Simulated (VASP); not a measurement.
Ce3GaI3 at 2 levels of theory: results, times and hardware

The system is a crystal of composition Ce3GaI3. A run at the r²SCAN level (7 atoms, 3×3×3 k mesh) took 25 min in VASP, with 1 MPI rank on an Intel Xeon Platinum 8259CL (Cascade Lake).

Cell: 7 atoms, space group Pm-3m, edges of 6.397 Å, angles of 90°, 37.40 Å³ per atom. Single points, computed with VASP 6.6.1. Settings: no spin polarisation.

Method  Basis                      k mesh  Gap (eV)  Pressure (GPa)  Wall time  Hardware
revPBE  PAW (Ce, Ga_d, I), 520 eV  3×3×3   none      −1.2            8.5 min    1 MPI rank, Intel Xeon Platinum 8259CL (Cascade Lake)
r²SCAN  PAW (Ce, Ga_d, I), 520 eV  3×3×3   none      −2.4            25 min     1 MPI rank, Intel Xeon Platinum 8259CL (Cascade Lake)
r²SCAN  PAW (Ce, Ga_d, I), 800 eV  4×4×4   none      −2.4            21 min     1 MPI rank, Intel Xeon

At the same numerical settings on the same kind of machine, r²SCAN (3×3×3 mesh) took about 2.9 times as long as revPBE. No ratio to revPBE is drawn for r²SCAN (4×4×4 mesh), since the runs differ in hardware and settings. The times of r²SCAN (3×3×3 mesh) and r²SCAN (4×4×4 mesh) include a first step with PBE, which took 5.7 min and 6.3 min.

Each step of the r²SCAN (3×3×3 mesh) run was launched with:
    mpirun -np 1 vasp_std > vasp.out

Times are wall-clock times, each measured once on a host shared with other jobs, which makes it rough. Results belong to these settings; their convergence is not shown here.
